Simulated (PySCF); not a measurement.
# Timings for C4H12Yb: PBE and TPSSh

C4H12Yb has 17 atoms, and is taken here with a charge of −1 and with spin multiplicity 1. A run at the TPSSh level (149 basis functions) needed 12 s in PySCF, on 4 threads of an Arm Neoverse V2, building on an earlier run. Every run below took under a minute.

Neighbour distances: Yb–C 2.42 Å, C–H 1.11 Å. Single points with forces, run with PySCF 2.14.0. Settings: Yb lcecp-1-SVP with ECP59, C def2-SVP, H def2-SVP (149 functions); density fitting; 13 f electrons in the core, outside the multiplicity; started from an earlier run. Hardware for each run: 4 threads of an Arm Neoverse V2.

| Method | Energy (hartree) | HOMO–LUMO gap (eV) | Wall time |
| --- | --- | --- | --- |
| PBE | −198.70910 | 4.00 | 6.9 s |
| TPSSh | −198.97333 | 5.08 | 12 s |

No cost ratio is given, because of a start from an earlier run.

The TPSSh run was launched with `OMP_NUM_THREADS=4 python run.py`.

Times are wall-clock times, each measured once on a host shared with other jobs, which makes it rough. Results belong to these settings; their convergence is not shown here.
